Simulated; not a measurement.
# How long does CCSD(T) take for C2H9SbSi?

C2H9SbSi (SMILES CC[SiH2][SbH2]) has 13 atoms, and is taken here as neutral and with spin multiplicity 1. A run at the CCSD(T)/def2-TZVPP level (280 basis functions) took 2.5 min, on 4 threads of an Intel Xeon Platinum 8581C (Emerald Rapids). Every run below took under five minutes.

Neighbour distances include: Si–Sb 2.58 Å, Si–C 1.88 Å, C–C 1.52 Å, Sb–H 1.71 Å. Single points, computed with an electronic-structure code. Settings: core potential. Hardware for each run: 4 threads of an Intel Xeon Platinum 8581C (Emerald Rapids).

| Method | Basis | Energy (hartree) | Correlation energy (hartree) | HOMO–LUMO gap (eV) | Dipole (D) | Wall time | Notes |
| --- | --- | --- | --- | --- | --- | --- | --- |
| PBE-D4 | def2-TZVPP (280 functions) | −611.14218 | – | 4.98 | 1.19 | 2.0 s | also forces |
| r²SCAN-D4 | def2-TZVPP (280 functions) | −611.42848 | – | 5.45 | 1.21 | 3.3 s | also forces |
| PBE0-D4 | def2-TZVPP (280 functions) | −611.20255 | – | 6.68 | – | 2.5 s |  |
| ωB97M-V | def2-TZVPP (280 functions) | −611.28567 | – | 10.27 | 1.19 | 8.5 s | also forces |
| ωB97X-V | def2-TZVPP (280 functions) | −611.32574 | – | 10.66 | – | 6.0 s |  |
| B2PLYP | def2-TZVPP (280 functions) | −610.99520 | – | – | – | 4.7 s | 11 frozen orbitals |
| MP2 | def2-QZVPP (536 functions) | −610.33582 | −1.11495 | – | – | 20 s | 11 frozen orbitals |
| CCSD(T) | def2-TZVPP (280 functions) | −610.12682 | −0.92051 | – | – | 2.5 min | 11 frozen orbitals |

On like hardware and at like settings, r²SCAN-D4/def2-TZVPP took about 1.6 times as long as PBE-D4/def2-TZVPP, and ωB97M-V/def2-TZVPP about 4.2 times. No ratio to PBE-D4/def2-TZVPP is drawn for the other higher levels, since the runs differ in settings.

The CCSD(T)/def2-TZVPP run was launched with `dft run in.yaml --threads 4 --pin off --events-out ev --progress --plain --max-ram 10444MiB`.

Each time is the wall time of a single run on a host shared with other jobs, which makes it rough. The times of the program are those of a development build of December 2026. Unless noted, its times include a search for a lower state from other starts. Results belong to these settings; their convergence is not shown here.
